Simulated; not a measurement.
# How long does G₀W₀@PBE take for MgCl2?

The system is a crystal of composition MgCl2. A run at the G₀W₀@PBE level (3 atoms, 4×4×4 k mesh) needed 6.8 min, on 2 threads of an Arm Neoverse V1. Every run below took under ten minutes.

Cell: 3 atoms, space group R-3m, edges of 6.209 Å, angles of 33.9°, 22.17 Å³ per atom. Single points, run with an electronic-structure code. Settings: no spin polarisation.

| Method | Basis | k mesh | Gap (eV) | Pressure (GPa) | Largest force (eV/Å) | Wall time | Hardware | Notes |
| --- | --- | --- | --- | --- | --- | --- | --- | --- |
| PBE | PAW, 420 eV | 8×8×8 | 5.57 | 2.0 | 0.051 | 3.5 s | 2 threads, Arm Neoverse V1 | also forces, stress, bands on a path and fields on a grid |
| r²SCAN | PAW, 500 eV | 8×8×8 | 6.43 | 0.6 | 0.023 | 5.9 s | 2 threads, Arm Neoverse V1 | also forces, stress and bands on a path |
| HF | PAW, 420 eV | 6×6×6 | 14.45 | 3.3 | 0.028 | 1.9 min | 2 threads, Arm Neoverse V1 | also forces, stress and bands on a path |
| HSE06 | PAW, 420 eV | 4×4×4 | 6.97 | 0.9 | 0.095 | 73 s | 1 × NVIDIA H100 + 2 threads, AMD EPYC 7R13 (Zen 3) | also forces, stress and bands on a path |
| HSE06 | PAW, 420 eV | 6×6×6 | 6.97 | 0.8 | 0.092 | 1.8 min | 2 threads, Arm Neoverse V1 | also forces, stress and bands on a path |
| PBE0 | PAW, 420 eV | 6×6×6 | 7.70 | 0.8 | 0.090 | 1.7 min | 2 threads, Arm Neoverse V1 | also forces, stress and bands on a path |
| G₀W₀@PBE | PAW, 420 eV | 4×4×4 | 8.17 | – | – | 6.8 min | 2 threads, Arm Neoverse V1 | 492 empty bands; screening to 220 eV; contour deformation |

At the same numerical settings on the same kind of machine, HSE06 (CPU) took about as long as HF. No ratio to HF is drawn for HSE06 (GPU), PBE0 or G₀W₀@PBE, because of different hardware or settings or possibly different loads on the hosts. The 8.17 eV of G₀W₀@PBE is a quasiparticle gap; its starting point has 5.57 eV.

Starting cell: 3 atoms, space group R-3m, edges of 6.228 Å, angles of 33.8°, 22.25 Å³ per atom. Relaxations of cell and atoms, run with an electronic-structure code. Settings: an 8×8×8 k mesh; no spin polarisation. Each one ran with 2 threads of an Arm Neoverse V1.

| Method | Basis | Relaxed volume (Å³/atom) | Gap (eV) | Wall time |
| --- | --- | --- | --- | --- |
| PBE-D4 | PAW, 420 eV | 22.57 | 5.55 | 7.6 s |
| r²SCAN+rVV10 | PAW, 500 eV | 22.17 | 6.35 | 27 s |

No cost ratio is given, since the runs differ in settings.

The G₀W₀@PBE run was launched with `dft run input.yaml --threads 2 --pin off --max-ram 2211MiB --backend cpu --events-out ev --progress --plain --runs-dir out`.

Times are wall-clock times, each measured once on a host shared with other jobs, which makes it rough. Other jobs may have used the GPU too. The program was a development build of December 2026, and later builds may differ in speed. Gaps are read on the k mesh, which can miss the band edges. Results belong to these settings; their convergence is not shown here.
